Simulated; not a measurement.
# How long does CCSD(T) take for C4H10Si?

C4H10Si (SMILES [SiH3]C1CCC1) has 15 atoms, and is taken here as neutral and with spin multiplicity 1. A run at the CCSD(T)/def2-TZVPP level (306 basis functions) needed 15 min, on 4 threads of an Arm Neoverse V2.

Neighbour distances: Si–C 1.87 Å, C–C 1.54 to 1.55 Å, Si–H 1.49 Å, C–H 1.09 Å. Single points, computed with an electronic-structure code. Hardware for each run: 4 threads of an Arm Neoverse V2.

| Method | Basis | Energy (hartree) | Correlation energy (hartree) | HOMO–LUMO gap (eV) | Dipole (D) | Wall time | Notes |
| --- | --- | --- | --- | --- | --- | --- | --- |
| LDA | def2-TZVPP (306 functions) | −445.29131 | – | 6.56 | – | 2.4 s |  |
| BLYP-D4 | def2-TZVPP (306 functions) | −447.88570 | – | 6.75 | – | 3.2 s |  |
| B97M-V | def2-TZVPP (306 functions) | −447.89904 | – | 7.24 | – | 13 s |  |
| r²SCAN-D4 | def2-TZVPP (306 functions) | −447.83932 | – | 7.46 | 1.03 | 7.0 s | also forces |
| HSE06-D4 | def2-TZVPP (306 functions) | −447.64005 | – | 8.05 | – | 5.5 s |  |
| PBE0-D4 | def2-TZVPP (306 functions) | −447.65783 | – | 8.82 | – | 5.0 s |  |
| r²SCAN0-D4 | def2-TZVPP (306 functions) | −447.82683 | – | 9.28 | – | 8.0 s |  |
| B2PLYP | def2-TZVPP (306 functions) | −447.68818 | – | – | – | 9.5 s | 9 frozen orbitals |
| MP2 | def2-QZVPP (598 functions) | −447.14077 | −0.86750 | – | – | 46 s | 9 frozen orbitals |
| RPA@PBE | def2-TZVPP (306 functions) | −447.61441 | −1.41094 | – | – | 9.5 s | 9 frozen orbitals |
| CCSD(T) | def2-TZVPP (306 functions) | −447.16794 | −0.91085 | – | – | 15 min | 9 frozen orbitals |

On like hardware and at like settings, r²SCAN0-D4/def2-TZVPP took about 2.5 times as long as BLYP-D4/def2-TZVPP, B2PLYP/def2-TZVPP about 3.0 times and CCSD(T)/def2-TZVPP about 280 times. No ratio to BLYP-D4/def2-TZVPP is drawn for some of the others, because of different settings or possibly different loads on the hosts.

Neighbour distances at the start: Si–C 1.90 Å, C–C 1.55 to 1.56 Å, Si–H 1.51 Å, C–H 1.11 Å. Geometry optimisations, computed with an electronic-structure code.

| Method | Basis | Energy (hartree) | Dipole (D) | Wall time | Hardware |
| --- | --- | --- | --- | --- | --- |
| PBE-D4 | def2-SVP (124 functions) | −447.32553 | 0.97 | 11 s | 4 threads, Intel Xeon Platinum 8259CL (Cascade Lake) |
| r²SCAN-D4 | def2-TZVP (221 functions) | −447.83593 | 1.03 | 35 s | 4 threads, AMD EPYC 7R13 (Zen 3) |
| B3LYP-D4 | def2-TZVP (221 functions) | −448.01214 | 0.98 | 25 s | 4 threads, AMD EPYC 7R13 (Zen 3) |

No ratio to PBE-D4/def2-SVP is drawn for r²SCAN-D4/def2-TZVP or B3LYP-D4/def2-TZVP, since the runs differ in hardware and settings.

The B3LYP-D4/def2-TZVP run was launched with `dft run input.yaml --threads 4 --pin off --max-ram 10240MiB --backend cpu --events-out ev --progress --plain --runs-dir out`.

Each time is the wall time of a single run on a shared host, where other jobs can slow it. The times of the program are those of a development build of December 2026. Unless noted, its times include a search for a lower state from other starts. Results belong to these settings; their convergence is not shown here.
